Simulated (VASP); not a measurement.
Ni2Ge at 2 levels of theory: results, times and hardware

The system is a crystal of composition Ni2Ge. A run at the r²SCAN level (3 atoms, 18×18×8 k mesh) finished in 12 min in VASP, with 1 MPI rank on an Intel Xeon.

Cell: 3 atoms, space group P4/mmm, edges of 2.512, 2.512 and 6.971 Å, angles of 90°, 14.67 Å³ per atom. Single points with forces and stress, run with VASP 6.6.1. Settings: an 18×18×8 k mesh; no spin polarisation. Each one ran with 1 MPI rank on an Intel Xeon.

Method  Basis                   Gap (eV)  Pressure (GPa)  Largest force (eV/Å)  Wall time
PBE     PAW (Ge_d, Ni), 600 eV  none      0.1             0.020                 2.6 min
r²SCAN  PAW (Ge_d, Ni), 660 eV  none      −4.1            0.010                 12 min

No ratio is drawn from the two times, since the runs differ in settings. The time of r²SCAN includes a first step with PBE, which took 3.1 min.

Each step of the r²SCAN run was launched with:
    mpirun -np 1 vasp_std > vasp.out

Each time is the wall time of a single run on a host shared with other jobs, which makes it rough. Results belong to these settings; their convergence is not shown here.
